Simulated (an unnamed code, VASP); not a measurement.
# What r²SCAN cost for SrZrBr6

The system is a periodic cell of composition SrZrBr6. A relaxation of cell and atoms at the r²SCAN+rVV10 level (8 atoms, 4×4×4 k mesh) finished in 5.2 h in VASP, with 1 MPI rank on an Intel Xeon.

Starting cell: 8 atoms, edges of 6.904, 6.903 and 7.505 Å, angles of 62.7°, 90° and 59.9°, 32.81 Å³ per atom. Relaxation of cell and atoms, computed with VASP 6.6.1. Settings: plane waves to 550 eV with PAW (Br, Sr_sv, Zr_sv); a 4×4×4 k mesh; no spin polarisation. r²SCAN+rVV10 took 5.2 h with 1 MPI rank on an Intel Xeon. Result: relaxed volume 32.99 Å³/atom, gap 3.11 eV.

The time of r²SCAN+rVV10 includes a first relaxation with PBE, which took 1.7 h.

Starting cell: 8 atoms, space group P1, edges of 6.888, 6.914 and 7.445 Å, angles of 63.1°, 89.7° and 59.4°, 32.54 Å³ per atom. Relaxation of cell and atoms, run with the unnamed code. Settings: plane waves to 420 eV with PAW; a 4×4×4 k mesh; no spin polarisation; PBEsol. Result: relaxed volume 32.78 Å³/atom, gap 2.72 eV.

Each step of the r²SCAN+rVV10 run was launched with `mpirun -np 1 vasp_std > vasp.out`.

Times are wall-clock times, each measured once on a shared host, where other jobs can slow it. The unnamed code was a development build of December 2026. Gaps are read on the k mesh, which can miss the band edges. The results hold for the settings shown, and need not be converged.
